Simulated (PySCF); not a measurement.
# How long does PBE0 take for C10H17N?

C10H17N (SMILES CCc1ccn(CC(C)C)c1) has 28 atoms, and is taken here as neutral and with spin multiplicity 1. An NMR calculation at the PBE0/6-31G* level (188 basis functions) took 70 s in PySCF, on 1 thread of an Arm Neoverse N1.

Neighbour distances: C–N 1.36 to 1.44 Å, C–C 1.37 to 1.54 Å, C–H 1.07 to 1.10 Å. NMR calculation, computed with PySCF 2.14.0 (with in-house routines). Settings: 6-31G* (188 functions); density fitting. PBE0 took 70 s on 1 thread of an Arm Neoverse N1. Result: mean C shielding 134.2 ppm, mean H shielding 29.89 ppm, HOMO–LUMO gap 7.08 eV.

Another geometry was used too. Neighbour distances: C–N 1.37 to 1.45 Å, C–C 1.37 to 1.54 Å, C–H 1.08 to 1.10 Å. Single point, run with PySCF 2.14.0 (with in-house routines). Settings: 6-31G* (188 functions); density fitting. PBE took 75 s on 1 thread of an Arm Neoverse N1. Result: energy −445.42897 hartree, HOMO–LUMO gap 5.10 eV, dipole 1.94 D.

Times are wall-clock times, each measured once on a shared host, where other jobs can slow it. Results belong to these settings; their convergence is not shown here.
